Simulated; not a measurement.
# The cost of calculations on C2H6FGaS

C2H6FGaS (SMILES [CH3][Ga]([F])[CH2]S) has 11 atoms, and is taken here as neutral and with spin multiplicity 1. A run at the CCSD(T)/def2-TZVPP level (267 basis functions) took 4.7 min, on 4 threads of an Arm Neoverse V2. Every run below took under five minutes.

Neighbour distances include: Ga–F 1.77 Å, Ga–C 1.95 to 1.96 Å, C–S 1.83 Å, S–H 1.34 Å. Single points, run with an electronic-structure code. Each run used 4 threads of an Arm Neoverse V2.

| Method | Basis | Energy (hartree) | Correlation energy (hartree) | HOMO–LUMO gap (eV) | Dipole (D) | Wall time | Notes |
| --- | --- | --- | --- | --- | --- | --- | --- |
| LDA | def2-TZVPP (267 functions) | −2497.05983 | – | 4.23 | – | 1.6 s |  |
| BLYP-D4 | def2-TZVPP (267 functions) | −2502.88347 | – | 4.22 | – | 2.4 s |  |
| B97M-V | def2-TZVPP (267 functions) | −2502.34693 | – | 4.71 | – | 11 s |  |
| r²SCAN-D4 | def2-TZVPP (267 functions) | −2502.72862 | – | 4.81 | 3.24 | 6.0 s | also forces |
| HSE06-D4 | def2-TZVPP (267 functions) | −2502.25700 | – | 5.52 | – | 4.3 s |  |
| LC-ωPBE | def2-TZVPP (267 functions) | −2502.38887 | – | 11.04 | – | 3.0 s |  |
| PBE0-D4 | def2-TZVPP (267 functions) | −2502.27441 | – | 6.29 | – | 4.1 s |  |
| PBE-QIDH | def2-TZVPP (267 functions) | −2501.82483 | – | – | – | 7.0 s | 17 frozen orbitals |
| MP2 | def2-QZVPP (510 functions) | −2500.96585 | −1.32231 | – | – | 27 s | 17 frozen orbitals |
| RPA@PBE | def2-TZVPP (267 functions) | −2501.12562 | −1.61956 | – | – | 6.5 s | 17 frozen orbitals |
| CCSD(T) | def2-TZVPP (267 functions) | −2500.67122 | −1.08773 | – | – | 4.7 min | 17 frozen orbitals |

With matching settings and hardware, PBE-QIDH/def2-TZVPP took about 4.5 times as long as LDA/def2-TZVPP, RPA@PBE/def2-TZVPP about 4.2 times and CCSD(T)/def2-TZVPP about 180 times. No ratio to LDA/def2-TZVPP is drawn for r²SCAN-D4/def2-TZVPP or MP2/def2-QZVPP, since the runs differ in settings.

The CCSD(T)/def2-TZVPP run was launched with `dft run in.yaml --threads 4 --pin off --events-out ev --progress --plain --max-ram 10444MiB`.

Times are wall-clock times, each measured once on a shared host, where other jobs can slow it. The program was a development build of December 2026, and later builds may differ in speed. Unless noted, its times include a search for a lower state from other starts. The results hold for the settings shown, and need not be converged.
